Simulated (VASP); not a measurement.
# What PBEsol and r²SCAN cost for YbFeAs

The system is a crystal of composition YbFeAs. A run at the r²SCAN level (6 atoms, 6×6×4 k mesh) took 89 min in VASP, with 1 MPI rank on an Intel Xeon.

Cell: 6 atoms, space group P4/nmm, edges of 4.107, 4.107 and 6.883 Å, angles of 90°, 19.35 Å³ per atom. Single points with forces and stress, computed with VASP 6.6.1. Settings: no spin polarisation.

| Method | Basis | k mesh | Gap (eV) | Pressure (GPa) | Largest force (eV/Å) | Wall time | Hardware |
| --- | --- | --- | --- | --- | --- | --- | --- |
| PBEsol | PAW (As, Fe, Yb), 600 eV | 5×5×3 | none | −12.9 | 2.152 | 13 min | 1 MPI rank, AMD EPYC (Zen 5) |
| r²SCAN | PAW (As, Fe, Yb), 800 eV | 6×6×4 | none | −13.4 | 2.305 | 89 min | 1 MPI rank, Intel Xeon |

No cost ratio is given, since the runs differ in hardware and settings. The forces show that the atoms are well away from equilibrium. The time of r²SCAN includes a first step with PBE, which took 62 min.

Each step of the r²SCAN run was launched with `mpirun -np 1 vasp_std > vasp.out`.

Times are wall-clock times, each measured once on a shared host, where other jobs can slow it. The results hold for the settings shown, and need not be converged.
